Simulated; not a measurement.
# The cost of calculations on C3H6ClGaO

C3H6ClGaO has 12 atoms, and is taken here as neutral and with spin multiplicity 1. A run at the CCSD(T)/def2-SVP level (136 basis functions) needed 20 s, on 2 threads of an Intel Xeon 6975P-C (Granite Rapids). Every run below took under a minute.

Neighbour distances include: Ga–O 1.81 Å, Ga–C 1.96 Å, C–Cl 1.83 Å, C–O 1.35 Å. Single points, run with an electronic-structure code. Hardware for each run: 2 threads of an Intel Xeon 6975P-C (Granite Rapids).
- MP2 (def2-TZVPP, 298 functions; 18 frozen orbitals): 11 s; energy −2575.93511 hartree, correlation energy −1.14730 hartree
- CCSD(T) (def2-SVP, 136 functions; 18 frozen orbitals): 20 s; energy −2575.16657 hartree, correlation energy −1.00950 hartree

No ratio is drawn from the two times, since the runs differ in settings.

The CCSD(T)/def2-SVP run was launched with `dft run input.yaml --threads 2 --pin off --max-ram 5220MiB --events-out events.jsonl --progress --plain --runs-dir runs`.

Each time is the wall time of a single run on a shared host, where other jobs can slow it. The program was a development build of December 2026, and later builds may differ in speed. Unless noted, its times include a search for a lower state from other starts. Results belong to these settings; their convergence is not shown here.
